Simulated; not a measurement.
# What PBE and RPA@PBE cost for C6H18Ga2S2

C6H18Ga2S2 has 28 atoms, and is taken here as neutral and with spin multiplicity 1. A run at the RPA@PBE/def2-SVP level (274 basis functions) needed 28 s, on 4 threads of an Arm Neoverse V1, building on an earlier run. Every run below took under a minute.

Neighbour distances: Ga–S 2.43 Å, Ga–C 1.98 Å, C–S 1.84 Å, C–H 1.11 Å. Single points, run with an electronic-structure code. Settings: no search from other starts; started from an earlier run. Each run used 4 threads of an Arm Neoverse V1.
- PBE-D4 (def2-SVP, 274 functions): 8.5 s; energy −4883.52945 hartree, HOMO–LUMO gap 5.20 eV
- r²SCAN-D4 (def2-TZVP, 464 functions): 28 s; energy −4885.59858 hartree, HOMO–LUMO gap 5.45 eV
- PBE0-D4 (def2-SVP, 274 functions): 14 s; energy −4883.73478 hartree, HOMO–LUMO gap 7.24 eV
- MP2 (def2-SVP, 274 functions; 34 frozen orbitals): 17 s; energy −4880.03751 hartree, correlation energy −1.59412 hartree
- RPA@PBE (def2-SVP, 274 functions; 34 frozen orbitals): 28 s; energy −4880.91770 hartree, correlation energy −2.58407 hartree

No ratio to PBE-D4/def2-SVP is drawn for the higher levels, because of different settings or a start from an earlier run.

The RPA@PBE/def2-SVP run was launched with `dft run in.yaml --threads 4 --pin off --events-out ev --progress --plain --max-ram 6963MiB`.

Times are wall-clock times, each measured once on a host shared with other jobs, which makes it rough. The times of the program are those of a development build of December 2026. Results belong to these settings; their convergence is not shown here.
